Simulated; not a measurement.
# BSiNH5OCl at 8 levels of theory: results, times and hardware

BSiNH5OCl (SMILES N[SiH](Cl)BO) has 10 atoms, and is taken here as neutral and with spin multiplicity 1. A run at the CCSD(T)/def2-TZVPP level (247 basis functions) needed 2.4 min, on 4 threads of an Arm Neoverse V1. Every run below took under five minutes.

Neighbour distances include: Si–Cl 2.10 Å, Si–N 1.70 Å, B–Si 2.02 Å, B–O 1.35 Å. Single points, computed with an electronic-structure code. Each one ran with 4 threads of an Arm Neoverse V1.

| Method | Basis | Energy (hartree) | Correlation energy (hartree) | HOMO–LUMO gap (eV) | Dipole (D) | Wall time | Notes |
| --- | --- | --- | --- | --- | --- | --- | --- |
| PBE-D4 | def2-TZVPP (247 functions) | −907.21571 | – | 4.15 | 2.70 | 2.5 s | also forces |
| r²SCAN-D4 | def2-TZVPP (247 functions) | −907.59916 | – | 4.73 | 2.71 | 5.0 s | also forces |
| PBE0-D4 | def2-TZVPP (247 functions) | −907.29177 | – | 6.47 | – | 3.2 s |  |
| ωB97M-V | def2-TZVPP (247 functions) | −907.63812 | – | 10.63 | 2.70 | 12 s | also forces |
| ωB97X-V | def2-TZVPP (247 functions) | −907.57747 | – | 11.05 | – | 8.0 s |  |
| B2PLYP | def2-TZVPP (247 functions) | −907.37223 | – | – | – | 5.5 s | 13 frozen orbitals |
| MP2 | def2-QZVPP (461 functions) | −906.52073 | −0.93031 | – | – | 21 s | 13 frozen orbitals |
| CCSD(T) | def2-TZVPP (247 functions) | −906.50183 | −0.94095 | – | – | 2.4 min | 13 frozen orbitals |

With matching settings and hardware, r²SCAN-D4/def2-TZVPP took about 2.0 times as long as PBE-D4/def2-TZVPP, and ωB97M-V/def2-TZVPP about 4.8 times. No ratio to PBE-D4/def2-TZVPP is drawn for the other higher levels, since the runs differ in settings.

The CCSD(T)/def2-TZVPP run was launched with `dft run in.yaml --threads 4 --pin off --events-out ev --progress --plain --max-ram 10444MiB`.

Each time is the wall time of a single run on a shared host, where other jobs can slow it. The program was a development build of December 2026, and later builds may differ in speed. Unless noted, its times include a search for a lower state from other starts. The results hold for the settings shown, and need not be converged.
